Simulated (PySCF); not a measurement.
# C6H10O4: results and run times by method

C6H10O4 (SMILES OC1CC2OCC(O2)C1O) has 20 atoms, and is taken here as neutral and with spin multiplicity 1. An NMR calculation at the B3LYP/pcSseg-1 level (220 basis functions) took 80 s in PySCF, on 1 thread of an Intel Xeon at 2.3 GHz. Every run below took under five minutes.

Neighbour distances: C–O 1.40 to 1.42 Å, C–C 1.53 to 1.56 Å, O–H 0.97 Å, C–H 1.09 to 1.10 Å. NMR calculations, computed with PySCF 2.14.0 (with in-house routines). Settings: pcSseg-1 (220 functions); density fitting. Hardware for each run: 1 thread of an Intel Xeon at 2.3 GHz.
- PBE: 1.8 min; mean C shielding 104.6 ppm, mean H shielding 28.13 ppm, HOMO–LUMO gap 6.07 eV
- B3LYP: 80 s; mean C shielding 105.1 ppm, mean H shielding 28.39 ppm, HOMO–LUMO gap 8.00 eV
- PBE0: 64 s; mean C shielding 112.4 ppm, mean H shielding 28.30 ppm, HOMO–LUMO gap 8.56 eV

No ratio to PBE is drawn for B3LYP or PBE0, because of possibly different loads on the hosts. A busy host probably lengthened the run of B3LYP.

Each time is the wall time of a single run on a host shared with other jobs, which makes it rough. The results hold for the settings shown, and need not be converged.
